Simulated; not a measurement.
# MgGaSiH4 at 2 levels of theory: results, times and hardware

MgGaSiH4 has 7 atoms, and is taken here with a charge of −1 and with spin multiplicity 3, which need not be its ground state. A run at the r²SCAN-D4/def2-SVPD level (115 basis functions) finished in 5.7 s, on 2 threads of an Arm Neoverse V2.

Neighbour distances: Ga–Si 2.87 Å, Mg–Ga 3.02 Å, Mg–Si 2.75 Å, Mg–H 1.55 Å. No bond of normal length joins MgGaSiH, H, H and H, which come within 2.25 Å. Single points, computed with an electronic-structure code. Settings: unrestricted. Each run used 2 threads of an Arm Neoverse V2.

| Method | Basis | Energy (hartree) | Wall time | Notes |
| --- | --- | --- | --- | --- |
| r²SCAN-D4 | def2-SVPD (115 functions) | −2416.22168 | 5.7 s | no search from other starts |
| HF | STO-3G (40 functions) | −2385.52379 | 4.5 s |  |

No cost ratio is given, since the runs differ in settings. ⟨S²⟩ of the unrestricted determinant reaches 3.55, against 2.00 for a pure spin state.

The r²SCAN-D4/def2-SVPD run was launched with `dft run input.yaml --threads 2 --pin off --max-ram 4350MiB --events-out events.jsonl --progress --plain --runs-dir runs`.

Times are wall-clock times, each measured once on a shared host, where other jobs can slow it. The program was a development build of December 2026, and later builds may differ in speed. Unless noted, its times include a search for a lower state from other starts. Results belong to these settings; their convergence is not shown here.
